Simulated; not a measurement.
# What PBE and CCSD(T) cost for C2H3SSi

C2H3SSi has 7 atoms, and is taken here with a charge of −1 and with spin multiplicity 1. A run at the CCSD(T)/def2-TZVPPD level (224 basis functions) finished in 90 s, on 2 threads of an Arm Neoverse V2.

Neighbour distances include: Si–S 2.01 Å, Si–C 1.71 Å, C–C 1.31 Å, Si–H 1.50 Å. Single points, run with an electronic-structure code. Settings: def2-TZVPPD (224 functions). Each run used 2 threads of an Arm Neoverse V2.

| Method | Energy (hartree) | Correlation energy (hartree) | HOMO–LUMO gap (eV) | Wall time | Notes |
| --- | --- | --- | --- | --- | --- |
| PBE-D4 | −765.35328 | – | – | 2.7 s |  |
| r²SCAN-D4 | −765.66891 | – | – | 6.5 s |  |
| B3LYP-D4 | −765.82152 | – | – | 3.7 s |  |
| PBE0-D4 | −765.41311 | – | 4.27 | 4.2 s |  |
| ωB97M-V | −765.68961 | – | – | 14 s |  |
| CCSD(T) | −764.67255 | −0.68758 | – | 90 s | 12 frozen orbitals |

At the same numerical settings on the same kind of machine, r²SCAN-D4 took about 2.4 times as long as PBE-D4, ωB97M-V about 5.3 times and CCSD(T) about 34 times.

The CCSD(T) run was launched with `dft run in.yaml --threads 2 --pin off --events-out ev --progress --plain --max-ram 4352MiB`.

Times are wall-clock times, each measured once on a shared host, where other jobs can slow it. The program was a development build of December 2026, and later builds may differ in speed. Unless noted, its times include a search for a lower state from other starts. The results hold for the settings shown, and need not be converged.
